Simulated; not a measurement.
# What HF and r²SCAN cost for C5H3N3O

C5H3N3O (SMILES N#Cc1cn(C=O)cn1) has 12 atoms, and is taken here as neutral and with spin multiplicity 1. A run at the r²SCAN-D4/def2-SVP level (141 basis functions) needed 3.6 s, on 2 threads of an Arm Neoverse V2. Every run below took under ten seconds.

Neighbour distances: C–O 1.19 Å, C–N 1.15 to 1.39 Å, C–C 1.37 to 1.41 Å, C–H 1.07 to 1.10 Å. Single points, run with an electronic-structure code. Hardware for each run: 2 threads of an Arm Neoverse V2.

| Method | Basis | Energy (hartree) | HOMO–LUMO gap (eV) | Wall time | Notes |
| --- | --- | --- | --- | --- | --- |
| r²SCAN-D4 | def2-SVP (141 functions) | −431.23268 | 3.98 | 3.6 s | no search from other starts |
| HF | STO-3G (48 functions) | −423.76732 | – | 0.30 s |  |

No ratio is drawn from the two times, since the runs differ in settings.

The r²SCAN-D4/def2-SVP run was launched with `dft run input.yaml --threads 2 --pin off --max-ram 5220MiB --events-out events.jsonl --progress --plain --runs-dir runs`.

Each time is the wall time of a single run on a shared host, where other jobs can slow it. The program was a development build of December 2026, and later builds may differ in speed. Unless noted, its times include a search for a lower state from other starts. Results belong to these settings; their convergence is not shown here.
